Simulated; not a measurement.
# The cost of calculations on AlSnSiH3Cl2

AlSnSiH3Cl2 has 8 atoms, and is taken here with a charge of −1 and with spin multiplicity 2. A run at the B2PLYP/def2-SVPD level (158 basis functions) needed 86 s, on 4 threads of an Arm Neoverse V1. Every run below took under five minutes.

Neighbour distances include: Sn–Cl 2.71 Å, Sn–Si 2.71 Å, Al–Sn 2.90 Å, Al–Cl 2.09 to 2.24 Å. Single point with forces, computed with an electronic-structure code. Settings: def2-SVPD (158 functions); unrestricted; core potential. B2PLYP (24 frozen orbitals) took 86 s on 4 threads of an Arm Neoverse V1. Result: energy −1667.34609 hartree.

Another geometry was used too. Neighbour distances include: Sn–Cl 2.96 Å, Sn–Si 2.79 Å, Al–Cl 1.90 to 2.40 Å, Al–Si 2.66 Å. The geometry need not be a minimum. Single point with forces, run with an electronic-structure code. Settings: ANO-RCC-VTZP (246 functions); unrestricted. PBE0-D4 took 60 s on 4 threads of an Arm Neoverse V1. Result: energy −7633.86841 hartree.

The B2PLYP/def2-SVPD run was launched with `dft run in.yaml --threads 4 --pin off --events-out ev --progress --plain --max-ram 10444MiB`.

Each time is the wall time of a single run on a shared host, where other jobs can slow it. The times of the program are those of a development build of December 2026. Unless noted, its times include a search for a lower state from other starts. Results belong to these settings; their convergence is not shown here.
